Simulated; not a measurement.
What PBE and CCSD(T) cost for BHClF3

BHClF3 (SMILES Cl.FB(F)F) has 6 atoms, and is taken here as neutral and with spin multiplicity 1. A run at the CCSD(T)/def2-TZVPPD level (225 basis functions) finished in 27 s, on 4 threads of an AMD EPYC 9R45 (Zen 5). Every run below took under a minute.

Neighbour distances: B–F 1.31 to 1.32 Å, Cl–H 1.28 Å. No bond of normal length joins HCl and BF3, which come within 2.95 Å. Single points, run with an electronic-structure code. Each run used 4 threads of an AMD EPYC 9R45 (Zen 5).

Method     Basis                        Energy (hartree)  Correlation energy (hartree)  HOMO–LUMO gap (eV)  Wall time  Notes
PBE-D4     def2-TZVPPD (225 functions)  −785.02107        –                             –                   0.55 s
revPBE-D4  def2-TZVPPD (225 functions)  −785.34110        –                             –                   0.60 s
B97M-V     def2-TZVPPD (225 functions)  −785.31750        –                             –                   1.6 s
r²SCAN-D4  def2-TZVPPD (225 functions)  −785.36536        –                             –                   0.95 s
HF         STO-3G (30 functions)        −773.79891        –                             –                   0.05 s
B3LYP-D4   def2-TZVPPD (225 functions)  −785.55957        –                             –                   0.75 s
HSE06-D4   def2-TZVPPD (225 functions)  −785.04129        –                             –                   0.80 s
PBE0-D4    def2-TZVPPD (225 functions)  −785.06259        –                             9.39                0.75 s
B2PLYP     def2-TZVPPD (225 functions)  −785.22957        –                             –                   1.4 s      9 frozen orbitals
MP2        def2-QZVPPD (373 functions)  −784.61217        −1.14088                      –                   3.4 s      9 frozen orbitals
CCSD(T)    def2-TZVPPD (225 functions)  −784.54619        −1.10137                      –                   27 s       9 frozen orbitals

With matching settings and hardware, B2PLYP/def2-TZVPPD took about 0.88 times as long as B97M-V/def2-TZVPPD, and CCSD(T)/def2-TZVPPD about 16 times. A ratio under one can come from fewer iterations or a quieter host. No ratio to B97M-V/def2-TZVPPD is drawn for the other higher levels, because of different settings or a very short run.

The CCSD(T)/def2-TZVPPD run was launched with:
    dft run in.yaml --threads 4 --pin off --events-out ev --progress --plain --max-ram 9574MiB

Times are wall-clock times, each measured once on a host shared with other jobs, which makes it rough. The times of the program are those of a development build of December 2026. Unless noted, its times include a search for a lower state from other starts. Results belong to these settings; their convergence is not shown here.
